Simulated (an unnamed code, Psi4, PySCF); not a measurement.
SiPH4 at 19 levels of theory: results, times and hardware

SiPH4 has 6 atoms, and is taken here with a charge of −1 and with spin multiplicity 1.

Neighbour distances: Si–P 2.22 Å, P–H 1.38 Å, Si–H 1.47 Å. Single points, computed with the unnamed code. Settings: STO-3G (22 functions). Each one ran with 1 thread of an AMD EPYC 9R14 (Zen 4).

Method    Energy (hartree)  Correlation energy (hartree)  Wall time  Notes
BLYP      −625.70612        –                             0.87 s
PBE       −625.44719        –                             0.87 s
r²SCAN    −625.74871        –                             1.9 s
HF        −624.59417        –                             0.12 s
HSE06     −625.53561        –                             0.95 s
PBE0      −625.54953        –                             0.83 s
ωB97M-V   −625.83789        –                             9.3 s
B2PLYP    −625.47388        –                             1.3 s      10 frozen orbitals
MP2       −624.65721        −0.06304                      0.14 s     10 frozen orbitals
RPA@PBE   −624.73935        −0.15962                      1.4 s      10 frozen orbitals
CCSD(T)   −624.68636        −0.09218                      0.16 s     10 frozen orbitals
CCSDT     −624.68651        −0.09234                      0.24 s     10 frozen orbitals
CCSDT(Q)  −624.68651        −0.09234                      0.26 s     10 frozen orbitals
CCSDTQ    −624.68651        −0.09233                      2.9 s      10 frozen orbitals
full CI   −624.68651        –                             1.6 s      10 frozen orbitals

On like hardware and at like settings, ωB97M-V took about 5.0 times as long as r²SCAN, B2PLYP about 0.71 times and RPA@PBE about 0.75 times. A ratio under one can come from fewer iterations or a quieter host. No ratio to r²SCAN is drawn for the other higher levels, because of different settings or a very short run. CCSDTQ lies 0.15 millihartree below CCSD(T).

The geometry is the same as above. Single points, computed with Psi4 1.11. Settings: def2-SVPD (80 functions). Each one ran with 1 thread of an Intel Xeon 6975P-C (Granite Rapids).

Method      Energy (hartree)  Correlation energy (hartree)  HOMO–LUMO gap (eV)  Notes
HSE06       −632.80177        –                             2.92
DSD-PBEP86  −632.41747        –                             –                   10 frozen orbitals; density fitting for correlation
MP3         −632.04311        −0.29167                      –                   10 frozen orbitals

No ratio to HSE06 is drawn for DSD-PBEP86 or MP3, since the runs differ in settings. The highest filled level lies above zero in at least one run, where the extra charge is then held only by the finite basis.

Another geometry was used too. Neighbour distances: Si–P 2.23 Å, P–H 1.38 Å, Si–H 1.50 Å. Single points, run with PySCF 2.14.0. Settings: STO-3G (22 functions). Hardware for each run: 1 thread of an Arm Neoverse V1.

Method   Energy (hartree)  Correlation energy (hartree)  HOMO–LUMO gap (eV)  Notes
PBE      −625.48973        –                             5.99
r²SCAN   −625.79212        –                             6.58
B3LYP    −625.84937        –                             8.10
B2PLYP   −625.51574        –                             –                   10 frozen orbitals
MP2      −624.69892        −0.06461                      –                   10 frozen orbitals
CISD     −624.72265        −0.08833                      –                   10 frozen orbitals
CCSD(T)  −624.72776        −0.09344                      –                   10 frozen orbitals
CCSDTQ   −624.72790        −0.09358                      –                   10 frozen orbitals

The highest filled level lies above zero in at least one run, where the extra charge is then held only by the finite basis. CCSDTQ lies 0.14 millihartree below CCSD(T).

The MP3/def2-SVPD run was launched with:
    psi4 -i input.inp -o input.out -n 1

Each time is the wall time of a single run on a shared host, where other jobs can slow it. The times of the unnamed code are those of a development build of December 2026. Unless noted, its times include a search for a lower state from other starts. Results belong to these settings; their convergence is not shown here.
